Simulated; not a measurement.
# How long does r²SCAN take for Li3Y?

The system is a crystal of composition Li3Y. A relaxation of cell and atoms at the r²SCAN level (4 atoms, 10×10×10 k mesh) needed 55 s, on 1 thread of an Arm Neoverse V2. Every run below took under a minute.

Starting cell: 4 atoms, space group Pm-3m, edges of 4.519 Å, angles of 90°, 23.07 Å³ per atom. Relaxations of cell and atoms, run with an electronic-structure code. Settings: a 10×10×10 k mesh; no spin polarisation.

| Method | Basis | Relaxed volume (Å³/atom) | Gap (eV) | Wall time | Hardware | Notes |
| --- | --- | --- | --- | --- | --- | --- |
| PBE | PAW, 420 eV | 24.58 | none | 9.6 s | 1 thread, Intel Xeon 6975P-C (Granite Rapids) | also fields on a grid |
| r²SCAN | PAW, 500 eV | 25.01 | none | 55 s | 1 thread, Arm Neoverse V2 |  |

No ratio is drawn from the two times, since the runs differ in hardware and settings.

The r²SCAN run was launched with `dft run input.yaml --threads 1 --pin off --max-ram 3072MiB --backend cpu --events-out ev --progress --plain --runs-dir out`.

Each time is the wall time of a single run on a host shared with other jobs, which makes it rough. The times of the program are those of a development build of December 2026. The results hold for the settings shown, and need not be converged.
